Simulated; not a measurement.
# What PBE and CCSDT(Q) cost for As2H2

As2H2 has 4 atoms, and is taken here with a charge of +1 and with spin multiplicity 4, which need not be its ground state. A run at the CCSDT(Q)/cc-pVDZ level (64 basis functions) needed 17 s, on 1 thread of an Intel Xeon Platinum 8488C (Sapphire Rapids).

Neighbour distances: As–As 2.41 Å, As–H 1.53 Å. Single points, computed with an electronic-structure code. Settings: cc-pVDZ (64 functions); unrestricted. Each run used 1 thread of an Intel Xeon Platinum 8488C (Sapphire Rapids).

| Method | Energy (hartree) | Correlation energy (hartree) | Wall time | Notes |
| --- | --- | --- | --- | --- |
| PBE | −4471.82869 | – | 2.0 s |  |
| r²SCAN | −4472.48093 | – | 3.8 s |  |
| HF | −4469.17786 | – | 2.2 s |  |
| B3LYP | −4472.58669 | – | 2.8 s |  |
| PBE0 | −4471.95949 | – | 3.1 s |  |
| ωB97M-V | −4472.24715 | – | 9.5 s |  |
| PBE-QIDH | −4471.19600 | – | 3.5 s | 28 frozen orbitals |
| MP2 | −4469.33283 | −0.15497 | 3.2 s | 28 frozen orbitals |
| RPA@PBE | −4469.46610 | −0.32316 | 2.3 s | 28 frozen orbitals |
| CCSD(T) | −4469.37663 | −0.19877 | 5.5 s | 28 frozen orbitals |
| CCSDT(Q) | −4469.37820 | −0.20033 | 17 s | 28 frozen orbitals |

No ratio to PBE is drawn for the higher levels, because of different settings or searches for a lower state. CCSDT(Q) lies 1.57 millihartree below CCSD(T).

The CCSDT(Q) run was launched with `dft run in.yaml --threads 1 --pin off --events-out ev --progress --plain --max-ram 2393MiB`.

Each time is the wall time of a single run on a shared host, where other jobs can slow it. The times of the program are those of a development build of December 2026. Unless noted, its times include a search for a lower state from other starts. Results belong to these settings; their convergence is not shown here.
